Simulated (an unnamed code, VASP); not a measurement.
# KH at 4 levels of theory: results, times and hardware

The system is a crystal of composition KH. A run at the RPA@PBE level (2 atoms, 6×6×6 k mesh) needed 27 min in the unnamed code, on one NVIDIA H100 GPU and 2 threads of an AMD EPYC 7R13 (Zen 3).

Cell: 2 atoms, space group Fm-3m, edges of 4.001 Å, angles of 60°, 22.64 Å³ per atom. Single points, computed with the unnamed code. Settings: no spin polarisation.
- PBEsol (plane waves to 420 eV with PAW; 6×6×6 mesh; also forces and stress): 0.18 s on 4 threads of an AMD EPYC 9R45 (Zen 5); gap 3.25 eV, pressure −0.4 GPa
- HSE06 (plane waves to 420 eV with PAW; 4×4×4 mesh; also forces and stress): 1.6 s on 4 threads of an AMD EPYC 9R45 (Zen 5); gap 4.50 eV, pressure 0.1 GPa
- RPA@PBE (plane waves to 980 eV with norm-conserving potentials; 6×6×6 mesh; response to 480 eV, extrapolated; also fields on a grid): 27 min on one NVIDIA H100 GPU and 2 threads of an AMD EPYC 7R13 (Zen 3); correlation energy −7.963 eV/atom

No ratio to PBEsol is drawn for HSE06 or RPA@PBE, since the runs differ in hardware or settings.

Starting cell: 2 atoms, space group Fm-3m, edges of 4.047 Å, angles of 60°, 23.44 Å³ per atom. Relaxation of cell and atoms, run with VASP 6.6.1. Settings: plane waves to 550 eV with PAW (H, K_sv); an 8×8×8 k mesh; no spin polarisation. r²SCAN result: relaxed volume 22.72 Å³/atom, gap 3.89 eV.

r²SCAN includes a first relaxation with PBE.

Each step of the r²SCAN run was launched with `mpirun -np 1 vasp_std > vasp.out`.

Each time is the wall time of a single run on a host shared with other jobs, which makes it rough. Other jobs may have used the GPU too. The unnamed code was a development build of December 2026, and later builds may differ in speed. Gaps are read on the k mesh, which can miss the band edges. Results belong to these settings; their convergence is not shown here.
